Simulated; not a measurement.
# What PBE and CCSDT(Q) cost for GaAlPH

GaAlPH has 4 atoms, and is taken here as neutral and with spin multiplicity 1. A run at the CCSDT(Q)/cc-pVDZ level (68 basis functions) took 16 s, on 1 thread of an Arm Neoverse V1. Every run below took under a minute.

Neighbour distances: Ga–P 2.10 Å, Al–P 2.35 Å, Ga–H 1.55 Å. Single points, computed with an electronic-structure code. Settings: cc-pVDZ (68 functions). Each one ran with 1 thread of an Arm Neoverse V1.

| Method | Energy (hartree) | Correlation energy (hartree) | Dipole (D) | Wall time | Notes |
| --- | --- | --- | --- | --- | --- |
| LDA | −2503.85091 | – | – | 3.0 s | unrestricted |
| PBE | −2508.60926 | – | – | 6.0 s | unrestricted |
| r²SCAN | −2509.12233 | – | 2.40 | 13 s | unrestricted; also forces |
| HF | −2506.44190 | – | – | 7.0 s | unrestricted |
| B3LYP | −2509.27875 | – | – | 5.5 s | unrestricted |
| PBE0 | −2508.69752 | – | 2.47 | 7.5 s | unrestricted; also forces |
| ωB97X-V | −2508.90663 | – | – | 18 s | unrestricted |
| B2PLYP | −2508.52367 | – | – | 9.0 s | 24 frozen orbitals; unrestricted |
| RPA@PBE | −2506.81246 | −0.40747 | – | 11 s | 24 frozen orbitals; unrestricted |
| MRCISD+Q(8,8) | −2506.70581 | – | – | 27 s | frozen core |
| CCSD(T) | −2506.70769 | −0.26589 | – | 4.5 s | 24 frozen orbitals; also forces |
| CCSDT(Q) | −2506.71017 | −0.26837 | – | 16 s | 24 frozen orbitals |

At the same numerical settings on the same kind of machine, CCSDT(Q) took about 0.59 times as long as MRCISD+Q(8,8). A ratio under one can come from fewer iterations or a quieter host. No ratio to MRCISD+Q(8,8) is drawn for CCSD(T), since the runs differ in settings. CCSDT(Q) lies 2.48 millihartree below CCSD(T).

Another geometry was used too. Neighbour distances: Ga–P 2.10 Å, Al–P 2.28 Å, Ga–H 1.54 Å. The geometry need not be a minimum. Single points, computed with an electronic-structure code. Settings: unrestricted. Hardware for each run: 1 thread of an Arm Neoverse V1.

| Method | Basis | Energy (hartree) | Correlation energy (hartree) | Wall time | Notes |
| --- | --- | --- | --- | --- | --- |
| PBE | cc-pVDZ (68 functions) | −2508.60752 | – | 3.9 s |  |
| MP2 | STO-3G (37 functions) | −2477.49079 | −0.05706 | 9.5 s | 24 frozen orbitals |

No cost ratio is given, since the runs differ in settings. ⟨S²⟩ of the unrestricted determinant reaches 1.63, against 0.00 for a pure spin state.

The CCSDT(Q)/cc-pVDZ run was launched with `dft run in.yaml --threads 1 --pin off --events-out ev --progress --plain --max-ram 2393MiB`.

Times are wall-clock times, each measured once on a host shared with other jobs, which makes it rough. The program was a development build of December 2026, and later builds may differ in speed. Unless noted, its times include a search for a lower state from other starts. The results hold for the settings shown, and need not be converged.
